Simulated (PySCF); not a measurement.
# C5H7F at 2 levels of theory: results, times and hardware

C5H7F (SMILES FC1CC12CC2) has 13 atoms, and is taken here as neutral and with spin multiplicity 1. An NMR calculation at the PBE0/pcSseg-1 level (137 basis functions) took 13 s in PySCF, on 1 thread of an Arm Neoverse V2. Every run below took under a minute.

Neighbour distances: C–F 1.39 Å, C–C 1.44 to 1.53 Å, C–H 1.01 to 1.14 Å. TDDFT calculation with polarisability and fields on a grid, run with PySCF 2.14.0 (with in-house routines). Settings: def2-SVPD (179 functions); density fitting. ωB97X-D (5 singlets and 2 triplets) took 23 s on 1 thread of an Arm Neoverse V2. Result: lowest singlet excitation 7.84 eV, HOMO–LUMO gap 12.24 eV.

The geometry is the same as above. NMR calculation with field gradients and fields on a grid, computed with PySCF 2.14.0 (with in-house routines). Settings: pcSseg-1 (137 functions); density fitting. PBE0 took 13 s on 1 thread of an Arm Neoverse V2. Result: mean C shielding 159.0 ppm, mean H shielding 29.97 ppm, HOMO–LUMO gap 9.25 eV.

Times are wall-clock times, each measured once on a host shared with other jobs, which makes it rough. The results hold for the settings shown, and need not be converged.
